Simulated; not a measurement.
# What HF and r²SCAN cost for SiNH3OCl

SiNH3OCl has 7 atoms, and is taken here as neutral and with spin multiplicity 2. A run at the r²SCAN-D4/def2-SVP level (79 basis functions) needed 4.2 s, on 1 thread of an Arm Neoverse V2. Every run below took under ten seconds.

Neighbour distances include: Si–O 1.63 Å, Si–N 1.62 Å, Cl–H 1.29 Å, Si–H 1.45 Å. No bond of normal length joins HCl and SiNH2O, which come within 1.81 Å. Single points, computed with an electronic-structure code. Settings: unrestricted. Hardware for each run: 1 thread of an Arm Neoverse V2.
- r²SCAN-D4 (def2-SVP, 79 functions; no search from other starts): 4.2 s; energy −880.93529 hartree
- HF (STO-3G, 31 functions): 0.44 s; energy −869.39739 hartree

No ratio is drawn from the two times, since the runs differ in settings. ⟨S²⟩ of the unrestricted determinant reaches 1.31, against 0.75 for a pure spin state.

The r²SCAN-D4/def2-SVP run was launched with `dft run input.yaml --threads 1 --pin off --max-ram 2610MiB --events-out events.jsonl --progress --plain --runs-dir runs`.

Each time is the wall time of a single run on a host shared with other jobs, which makes it rough. The times of the program are those of a development build of December 2026. Unless noted, its times include a search for a lower state from other starts. The results hold for the settings shown, and need not be converged.
